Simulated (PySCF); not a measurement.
# The cost of calculations on C4H9O2P

C4H9O2P (SMILES CC(=O)P(C)CO) has 16 atoms, and is taken here as neutral and with spin multiplicity 1. An NMR calculation at the B3LYP/pcSseg-1 level (171 basis functions) needed 21 s in PySCF, on 1 thread of an Arm Neoverse V1. Every run below took under a minute.

Neighbour distances include: C–P 1.85 to 1.88 Å, C–O 1.21 to 1.39 Å, C–C 1.50 Å, O–H 0.97 Å. NMR calculations, computed with PySCF 2.14.0 (with in-house routines). Settings: pcSseg-1 (171 functions); density fitting. Hardware for each run: 1 thread of an Arm Neoverse V1.

| Method | Mean C shielding (ppm) | Mean H shielding (ppm) | HOMO–LUMO gap (eV) | Wall time | Notes |
| --- | --- | --- | --- | --- | --- |
| B3LYP | 93.2 | 28.90 | 5.10 | 21 s |  |
| PBE0 | 98.2 | 28.62 | 5.66 | 24 s | continuum solvent, water; also field gradients |

No ratio is drawn from the two times, since the runs differ in settings.

Times are wall-clock times, each measured once on a shared host, where other jobs can slow it. Results belong to these settings; their convergence is not shown here.
